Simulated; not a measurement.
# What r²SCAN and CCSD(T) cost for C3H8BClSi

C3H8BClSi (SMILES ClC1CBC[SiH2]1) has 14 atoms, and is taken here as neutral and with spin multiplicity 1. A run at the CCSD(T)/def2-SVP level (132 basis functions) took 21 s, on 2 threads of an Intel Xeon at 2.7 GHz.

Neighbour distances include: C–Cl 1.82 Å, Si–C 1.89 to 1.91 Å, C–C 1.53 Å, B–C 1.57 to 1.58 Å. Single points, computed with an electronic-structure code. Each one ran with 2 threads of an Intel Xeon at 2.7 GHz.

| Method | Basis | Energy (hartree) | Correlation energy (hartree) | Wall time | Notes |
| --- | --- | --- | --- | --- | --- |
| MP2 | def2-TZVPP (320 functions) | −892.37151 | −0.91956 | 14 s | 14 frozen orbitals |
| CCSD(T) | def2-SVP (132 functions) | −891.86352 | −0.82671 | 21 s | 14 frozen orbitals |

No ratio is drawn from the two times, since the runs differ in settings.

Another geometry was used too. Neighbour distances include: C–Cl 1.80 Å, Si–C 1.91 to 1.92 Å, C–C 1.53 Å, B–C 1.57 to 1.58 Å. Single point, run with an electronic-structure code. Settings: def2-SVP (132 functions); no search from other starts. r²SCAN-D4 took 3.3 s on 2 threads of an Intel Xeon at 2.7 GHz. Result: energy −893.18433 hartree.

The CCSD(T)/def2-SVP run was launched with `dft run input.yaml --threads 2 --pin off --max-ram 5220MiB --events-out events.jsonl --progress --plain --runs-dir runs`.

Times are wall-clock times, each measured once on a shared host, where other jobs can slow it. The program was a development build of December 2026, and later builds may differ in speed. Unless noted, its times include a search for a lower state from other starts. The results hold for the settings shown, and need not be converged.
